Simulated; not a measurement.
# Timings for GeSi2SbH5: HF and r²SCAN

GeSi2SbH5 has 9 atoms, and is taken here as neutral and with spin multiplicity 1. A run at the r²SCAN-D4/def2-SVP level (119 basis functions) took 4.8 s, on 2 threads of an AMD EPYC 7R43 (Zen 3).

Neighbour distances: Ge–Sb 2.78 Å, Si–Sb 2.43 Å, Si–Si 2.25 Å, Si–H 1.49 Å. No bond of normal length joins its 5 pieces, which come within 0.81 Å. Single points, run with an electronic-structure code. Each run used 2 threads of an AMD EPYC 7R43 (Zen 3).

| Method | Basis | Energy (hartree) | HOMO–LUMO gap (eV) | Wall time | Notes |
| --- | --- | --- | --- | --- | --- |
| r²SCAN-D4 | def2-SVP (119 functions) | −2898.65325 | 0.85 | 4.8 s | no search from other starts; core potential |
| HF | STO-3G (68 functions) | −8876.84556 | – | 2.8 s |  |

No cost ratio is given, since the runs differ in settings.

The r²SCAN-D4/def2-SVP run was launched with `dft run input.yaml --threads 2 --pin off --max-ram 4350MiB --events-out events.jsonl --progress --plain --runs-dir runs`.

Times are wall-clock times, each measured once on a shared host, where other jobs can slow it. The times of the program are those of a development build of December 2026. Unless noted, its times include a search for a lower state from other starts. Results belong to these settings; their convergence is not shown here.
